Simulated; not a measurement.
How long does CCSD(T) take for C2H5BO?

C2H5BO has 9 atoms, and is taken here as neutral and with spin multiplicity 1. A run at the CCSD(T)/def2-TZVPP level (194 basis functions) finished in 69 s, on 2 threads of an Arm Neoverse V2. Every run below took under five minutes.

Neighbour distances include: C–O 1.24 Å, B–O 1.47 Å, B–C 1.44 Å, C–H 1.08 to 1.09 Å. Single points, run with an electronic-structure code. Settings: def2-TZVPP (194 functions). Hardware for each run: 2 threads of an Arm Neoverse V2.

Method     Energy (hartree)  Correlation energy (hartree)  HOMO–LUMO gap (eV)  Wall time  Notes
PBE-D4     −179.07422        –                             –                   2.3 s
r²SCAN-D4  −179.19285        –                             –                   4.3 s
B3LYP-D4   −179.31613        –                             –                   2.8 s
PBE0-D4    −179.07782        –                             2.89                2.8 s
ωB97M-V    −179.20535        –                             –                   8.5 s
CCSD(T)    −178.91691        −0.74138                      –                   69 s       4 frozen orbitals

At the same numerical settings on the same kind of machine, r²SCAN-D4 took about 1.9 times as long as PBE-D4, ωB97M-V about 3.7 times and CCSD(T) about 30 times.

The CCSD(T) run was launched with:
    dft run in.yaml --threads 2 --pin off --events-out ev --progress --plain --max-ram 4352MiB

Times are wall-clock times, each measured once on a shared host, where other jobs can slow it. The times of the program are those of a development build of December 2026. Unless noted, its times include a search for a lower state from other starts. Results belong to these settings; their convergence is not shown here.
